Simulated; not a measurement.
How long does CCSD(T) take for MgSiH2F?

MgSiH2F has 5 atoms, and is taken here with a charge of +1 and with spin multiplicity 1. A run at the CCSD(T)/def2-TZVPP level (133 basis functions) finished in 15 s, on 2 threads of an Arm Neoverse V1. Every run below took under a minute.

Neighbour distances: Mg–Si 2.67 Å, Mg–F 2.06 Å, Si–H 1.53 Å, F–H 0.93 Å. Single points, computed with an electronic-structure code. Settings: def2-TZVPP (133 functions). Hardware for each run: 2 threads of an Arm Neoverse V1.

Method     Energy (hartree)  Correlation energy (hartree)  HOMO–LUMO gap (eV)  Wall time  Notes
PBE-D4     −590.00323        –                             –                   1.2 s
r²SCAN-D4  −590.26455        –                             –                   2.5 s
B3LYP-D4   −590.41856        –                             –                   1.6 s
PBE0-D4    −590.04530        –                             3.07                1.5 s
ωB97M-V    −590.31051        –                             –                   6.0 s
CCSD(T)    −589.51616        −0.59244                      –                   15 s       7 frozen orbitals

With matching settings and hardware, r²SCAN-D4 took about 2.1 times as long as PBE-D4, ωB97M-V about 5.2 times and CCSD(T) about 13 times.

The CCSD(T) run was launched with:
    dft run in.yaml --threads 2 --pin off --events-out ev --progress --plain --max-ram 4352MiB

Times are wall-clock times, each measured once on a shared host, where other jobs can slow it. The times of the program are those of a development build of December 2026. Unless noted, its times include a search for a lower state from other starts. The results hold for the settings shown, and need not be converged.
